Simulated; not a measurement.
# How long does r²SCAN take for CH2AlClF?

CH2AlClF has 6 atoms, and is taken here with a charge of −1 and with spin multiplicity 1. A run at the r²SCAN-D4/def2-SVPD level (110 basis functions) needed 2.3 s, on 2 threads of an Intel Xeon Platinum 8259CL (Cascade Lake). Every run below took under ten seconds.

Neighbour distances include: Al–Cl 2.76 Å, C–Cl 1.87 Å, Al–F 1.70 Å, Al–C 1.93 Å. Single points, run with an electronic-structure code. Each run used 2 threads of an Intel Xeon Platinum 8259CL (Cascade Lake).

| Method | Basis | Energy (hartree) | HOMO–LUMO gap (eV) | Wall time | Notes |
| --- | --- | --- | --- | --- | --- |
| r²SCAN-D4 | def2-SVPD (110 functions) | −841.40457 | 2.79 | 2.3 s | no search from other starts |
| HF | STO-3G (30 functions) | −830.02154 | – | 0.18 s |  |

No ratio is drawn from the two times, since the runs differ in settings. The highest filled level lies above zero in at least one run, where the extra charge is then held only by the finite basis.

The r²SCAN-D4/def2-SVPD run was launched with `dft run input.yaml --threads 2 --pin off --max-ram 4350MiB --events-out events.jsonl --progress --plain --runs-dir runs`.

Times are wall-clock times, each measured once on a host shared with other jobs, which makes it rough. The program was a development build of December 2026, and later builds may differ in speed. Unless noted, its times include a search for a lower state from other starts. The results hold for the settings shown, and need not be converged.
